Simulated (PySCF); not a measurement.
# What PBE and B3LYP cost for C2H8O2Si

C2H8O2Si (SMILES CC[SiH](O)O) has 13 atoms, and is taken here as neutral and with spin multiplicity 1. An NMR calculation at the B3LYP/pcSseg-2 level (299 basis functions) finished in 33 s in PySCF, on 1 thread of an Arm Neoverse V1. Every run below took under five minutes.

Neighbour distances include: Si–O 1.66 to 1.67 Å, Si–C 1.86 Å, C–C 1.53 Å, Si–H 1.50 Å. NMR calculations, computed with PySCF 2.14.0 (with in-house routines). Settings: pcSseg-2 (299 functions); density fitting. Each run used 1 thread of an Arm Neoverse V1.

| Method | Mean C shielding (ppm) | Mean H shielding (ppm) | HOMO–LUMO gap (eV) | Wall time |
| --- | --- | --- | --- | --- |
| BP86 | 169.2 | 29.62 | 6.35 | 51 s |
| PBE | 169.4 | 29.56 | 6.15 | 53 s |
| B3LYP | 169.2 | 29.81 | 7.79 | 33 s |
| LC-ωPBE | 180.4 | 29.79 | 12.92 | 68 s |
| PBE0 | 175.0 | 29.68 | 8.31 | 41 s |

On like hardware and at like settings, B3LYP took about 0.63 times as long as PBE. A ratio under one can come from fewer iterations or a quieter host. No ratio to PBE is drawn for LC-ωPBE or PBE0, because of possibly different loads on the hosts.

Times are wall-clock times, each measured once on a host shared with other jobs, which makes it rough. The results hold for the settings shown, and need not be converged.
